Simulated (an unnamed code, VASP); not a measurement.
# NaInO2 at 7 levels of theory: results, times and hardware

The system is a crystal of composition NaInO2, run at the G₀W₀+BSE@LDA level (4 atoms, 5×5×5 k mesh) in VASP, with 1 MPI rank on an Intel Xeon Platinum 8488C (Sapphire Rapids).

Cell: 4 atoms, space group R-3m, edges of 5.741 Å, angles of 32.8°, 12.38 Å³ per atom. Single points, computed with VASP 6.6.1. Settings: plane waves to 450 eV with PAW (In_d_GW, Na_sv_GW, O_GW); a 5×5×5 k mesh; no spin polarisation. Each one ran with 1 MPI rank on an Intel Xeon Platinum 8488C (Sapphire Rapids).

| Method | Gap (eV) | Lowest direct exciton (eV) | Largest force (eV/Å) | Notes |
| --- | --- | --- | --- | --- |
| PBE | 2.12 | – | 0.188 | also forces and stress |
| G₀W₀+BSE@LDA | 3.60 | 3.11 | – | 137 bands; screening to 150 eV; BSE over 4 filled and 6 empty bands; PRECFOCK = Fast in GW |

The 3.60 eV of G₀W₀+BSE@LDA is a quasiparticle gap; its starting point has 2.00 eV. The exciton of G₀W₀+BSE@LDA is to be compared with that run's direct quasiparticle gap of 3.69 eV.

Another cell: 4 atoms, edges of 5.761, 5.742 and 5.752 Å, angles of 32.2°, 33.2° and 32.7°, 12.36 Å³ per atom. Single points with forces, stress and bands on a path, computed with the unnamed code. Settings: no spin polarisation. Each one ran with 4 threads of an Intel Xeon Platinum 8488C (Sapphire Rapids).

| Method | Basis | k mesh | Gap (eV) | Pressure (GPa) | Largest force (eV/Å) | Wall time | Notes |
| --- | --- | --- | --- | --- | --- | --- | --- |
| PBE | PAW, 420 eV | 10×10×10 | 2.07 | 5.5 | 0.284 | 6.3 s | also fields on a grid |
| r²SCAN | PAW, 500 eV | 10×10×10 | 2.63 | 0.1 | 0.004 | 12 s |  |
| HSE06 | PAW, 420 eV | 6×6×6 | 3.53 | −0.4 | 0.175 | 79 s |  |

No ratio to PBE is drawn for r²SCAN or HSE06, since the runs differ in settings.

Another cell: 4 atoms, space group R-3m, edges of 5.751 Å, angles of 32.7°, 12.37 Å³ per atom. Single points, computed with the unnamed code. Settings: plane waves to 420 eV with PAW; a 4×4×4 k mesh; no spin polarisation. Each run used 2 threads of an Arm Neoverse V2.

| Method | Gap (eV) | Wall time | Notes |
| --- | --- | --- | --- |
| G₀W₀@HSE06 | 4.34 | 2.6 min | 186 empty bands; screening to 140 eV; contour deformation |
| G₀W₀@LDA | 3.50 | 80 s | 186 empty bands; screening to 140 eV; contour deformation |
| G₀W₀@PBE | 3.58 | 4.3 min | 341 empty bands; screening to 210 eV; contour deformation |

The 4.34 eV of G₀W₀@HSE06 is a quasiparticle gap; its starting point has 3.60 eV.

Each step of the G₀W₀+BSE@LDA run was launched with `mpirun -np 1 vasp_std > vasp.out`.

Times are wall-clock times, each measured once on a host shared with other jobs, which makes it rough. The times of the unnamed code are those of a development build of December 2026. Gaps are read on the k mesh, which can miss the band edges. The results hold for the settings shown, and need not be converged.
